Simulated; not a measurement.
# Timings for C2H8BeGe: HF and r²SCAN

C2H8BeGe has 12 atoms, and is taken here as neutral and with spin multiplicity 1. A run at the r²SCAN-D4/def2-SVP level (109 basis functions) took 2.2 s, on 2 threads of an Arm Neoverse V1. Every run below took under ten seconds.

Neighbour distances include: Ge–C 1.99 Å, Be–Ge 2.52 Å, C–C 1.53 Å, Be–C 1.69 Å. Single points, computed with an electronic-structure code. Each run used 2 threads of an Arm Neoverse V1.
- r²SCAN-D4 (def2-SVP, 109 functions; no search from other starts): 2.2 s; energy −2172.32759 hartree
- HF (STO-3G, 41 functions): 0.20 s; energy −2145.65627 hartree

No cost ratio is given, since the runs differ in settings.

The r²SCAN-D4/def2-SVP run was launched with `dft run input.yaml --threads 2 --pin off --max-ram 4350MiB --events-out events.jsonl --progress --plain --runs-dir runs`.

Times are wall-clock times, each measured once on a host shared with other jobs, which makes it rough. The times of the program are those of a development build of December 2026. Unless noted, its times include a search for a lower state from other starts. The results hold for the settings shown, and need not be converged.
